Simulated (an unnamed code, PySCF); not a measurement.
# Timings for C4H5: CCSD(T) and more

C4H5 (SMILES [CH2]C#CC) has 9 atoms, and is taken here as neutral and with spin multiplicity 2. A run at the CCSD(T)/def2-SVP level (81 basis functions) finished in 30 s in the unnamed code, on 1 thread of an Intel Xeon at 2.5 GHz (Skylake/Cascade Lake).

Neighbour distances: C–C 1.23 to 1.46 Å, C–H 1.09 to 1.10 Å. Single points, computed with the unnamed code. Settings: unrestricted. Each one ran with 1 thread of an Intel Xeon at 2.5 GHz (Skylake/Cascade Lake).

| Method | Basis | Energy (hartree) | Correlation energy (hartree) | Dipole (D) | Wall time | Notes |
| --- | --- | --- | --- | --- | --- | --- |
| PBE0 | def2-TZVPD (193 functions) | −155.18697 | – | 0.95 | 19 s | also forces |
| MP2 | def2-TZVPP (194 functions) | −154.95307 | −0.59893 | – | 14 s | 4 frozen orbitals |
| CCSD(T) | def2-SVP (81 functions) | −154.74581 | −0.56203 | – | 30 s | 4 frozen orbitals |

No ratio to PBE0/def2-TZVPD is drawn for MP2/def2-TZVPP or CCSD(T)/def2-SVP, since the runs differ in settings. ⟨S²⟩ of the unrestricted determinant reaches 0.96, against 0.75 for a pure spin state.

Another geometry was used too. Neighbour distances: C–C 1.23 to 1.45 Å, C–H 1.09 to 1.10 Å. Single points, run with PySCF 2.14.0 (with in-house routines). Settings: def2-TZVP (154 functions); unrestricted; density fitting. Hardware for each run: 1 thread of an Intel Xeon at 2.5 GHz.

| Method | Energy (hartree) | Dipole (D) |
| --- | --- | --- |
| LDA | −153.91716 | 1.14 |
| M06-2X | −155.30324 | 0.87 |

Another geometry was used too. Neighbour distances: C–C 1.22 to 1.44 Å, C–H 1.08 to 1.09 Å. Single point, run with the unnamed code. Settings: def2-SVP (81 functions); unrestricted; no search from other starts. r²SCAN-D4 took 5.4 s on 1 thread of an Intel Xeon at 2.5 GHz (Skylake/Cascade Lake). Result: energy −155.11365 hartree.

The CCSD(T)/def2-SVP run was launched with `dft run input.yaml --threads 1 --pin off --max-ram 2610MiB --events-out events.jsonl --progress --plain --runs-dir runs`.

Times are wall-clock times, each measured once on a host shared with other jobs, which makes it rough. The times of the unnamed code are those of a development build of December 2026. Unless noted, its times include a search for a lower state from other starts. Results belong to these settings; their convergence is not shown here.
